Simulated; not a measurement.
# How long does HSE06 take for Si32C31?

The system is a supercell of composition Si32C31 with a charge of +1 per cell. A run at the HSE06 level (63 atoms, 1×1×1 shifted k mesh) finished in 19 s, on one NVIDIA H100 GPU and 4 threads of an AMD EPYC 7R13 (Zen 3). Every run below took under a minute.

Cell: 63 atoms, edges of 8.714 Å, angles of 90°, 10.50 Å³ per atom. Single point with forces, populations and analysis of states, run with an electronic-structure code. Settings: plane waves to 420 eV with PAW; a 1×1×1 shifted k mesh; spin-polarised; symmetry off. HSE06 took 19 s on one NVIDIA H100 GPU and 4 threads of an AMD EPYC 7R13 (Zen 3). Result: largest force 0.120 eV/Å.

At one k point in this cell, the results of HSE06 may be off.

Starting cell: 63 atoms, edges of 8.714 Å, angles of 90°, 10.50 Å³ per atom. Its atoms' positions may differ from those above. Relaxation of the atoms, run with an electronic-structure code. Further output: populations. Settings: plane waves to 420 eV with PAW; a 1×1×1 shifted k mesh; spin-polarised; symmetry off. PBEsol took 6.9 s on one NVIDIA H100 GPU and 2 threads of an AMD EPYC 7R13 (Zen 3). Result: gap 0.44 eV, net moment 1.00 μB.

The HSE06 run was launched with `dft run in.yaml --threads 4 --pin off --max-ram 42750MiB --runs-dir r --events-out ev --progress --plain --backend cuda --devices 0, --max-vram 37GiB`.

Times are wall-clock times, each measured once on a shared host, where other jobs can slow it. Other jobs may have used the GPU too. The program was a development build of December 2026, and later builds may differ in speed. With spin, its times can include a search for a lower state. Gaps lie between the cell's highest filled and lowest empty level on the k mesh. The 1×1×1 mesh is coarse, and a denser one would cost more. The results hold for the settings shown, and need not be converged.
